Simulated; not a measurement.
# What PBE and r²SCAN cost for Zr3H

The system is a crystal of composition Zr3H. A run at the r²SCAN level (8 atoms, 10×10×2 k mesh) finished in 3.0 min, on 1 thread of an Intel Xeon 6975P-C (Granite Rapids). Every run below took under five minutes.

Cell: 8 atoms, space group Cmc2_1, edges of 3.213, 3.213 and 15.936 Å, angles of 90°, 90° and 117.2°, 18.28 Å³ per atom. Single points with forces and stress, computed with an electronic-structure code. Settings: no spin polarisation. Each one ran with 1 thread of an Intel Xeon 6975P-C (Granite Rapids).

| Method | Basis | k mesh | Gap (eV) | Pressure (GPa) | Largest force (eV/Å) | Wall time | Notes |
| --- | --- | --- | --- | --- | --- | --- | --- |
| PBE | PAW, 420 eV | 8×8×2 | none | 0.1 | 0.024 | 9.6 s |  |
| r²SCAN | PAW, 500 eV | 10×10×2 | none | 0.3 | 0.044 | 3.0 min | also bands on a path, DOS, Bader charges, populations and fields on a grid |

No cost ratio is given, since the runs differ in settings.

The r²SCAN run was launched with `dft run input.yaml --threads 1 --pin off --max-ram 2560MiB --backend cpu --events-out ev --progress --plain --runs-dir out`.

Times are wall-clock times, each measured once on a host shared with other jobs, which makes it rough. The times of the program are those of a development build of December 2026. The results hold for the settings shown, and need not be converged.
